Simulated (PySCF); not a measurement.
# What ωB97X-D and PBE0 cost for C6H12OP

C6H12OP (SMILES C[PH+]1CCC(=O)CC1) has 20 atoms, and is taken here with a charge of +1 and with spin multiplicity 1. An NMR calculation at the PBE0/pcSseg-1 level (203 basis functions) took 66 s in PySCF, on 1 thread of an Arm Neoverse N1.

Neighbour distances include: C–P 1.80 to 1.81 Å, C–O 1.19 Å, C–C 1.53 to 1.54 Å, P–H 1.38 Å. NMR calculation with field gradients, computed with PySCF 2.14.0 (with in-house routines). Settings: pcSseg-1 (203 functions); density fitting. PBE0 took 66 s on 1 thread of an Arm Neoverse N1. Result: mean C shielding 131.3 ppm, mean H shielding 28.75 ppm, HOMO–LUMO gap 6.43 eV.

Another geometry was used too. Neighbour distances include: C–P 1.79 to 1.81 Å, C–O 1.20 Å, C–C 1.53 Å, P–H 1.41 Å. TDDFT calculation with polarisability, computed with PySCF 2.14.0 (with in-house routines). Settings: def2-SVPD (263 functions); density fitting; continuum solvent, chloroform. ωB97X-D (6 singlets) took 68 s on 1 thread of an Arm Neoverse V1. Result: lowest singlet excitation 4.41 eV, HOMO–LUMO gap 10.37 eV.

Times are wall-clock times, each measured once on a shared host, where other jobs can slow it. Results belong to these settings; their convergence is not shown here.
